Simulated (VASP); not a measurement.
# How long does r²SCAN take for Mg6?

The system is a slab of composition Mg6. A run at the r²SCAN level (6 atoms, 12×12×1 k mesh) needed 6.2 min in VASP, with 1 MPI rank on an Intel Xeon.

Cell: 6 atoms, edges of 3.188, 3.188 and 27.843 Å, angles of 90°, 90° and 120°. Single points with forces and stress, computed with VASP 6.6.1. Settings: plane waves to 520 eV with PAW (Mg); a 12×12×1 k mesh; no spin polarisation. Each one ran with 1 MPI rank on an Intel Xeon.
- PBE (also fields on a grid): 1.9 min; no gap, largest force 0.084 eV/Å
- r²SCAN: 6.2 min; no gap, largest force 0.067 eV/Å

No cost ratio is given, since the runs differ in settings. The time of r²SCAN includes a first step with PBE, which took 77 s.

The starting cell is the same as above. Relaxation of the atoms, run with VASP 6.6.1. Settings: plane waves to 520 eV with PAW (Mg); a 12×12×1 k mesh; no spin polarisation. r²SCAN took 12 min with 1 MPI rank on an Intel Xeon. Result: no gap.

The time of r²SCAN includes a first step with PBE, which took 46 s.

Each step of the r²SCAN (single point) run was launched with `mpirun -np 1 vasp_std > vasp.out`.

Times are wall-clock times, each measured once on a host shared with other jobs, which makes it rough. Results belong to these settings; their convergence is not shown here.
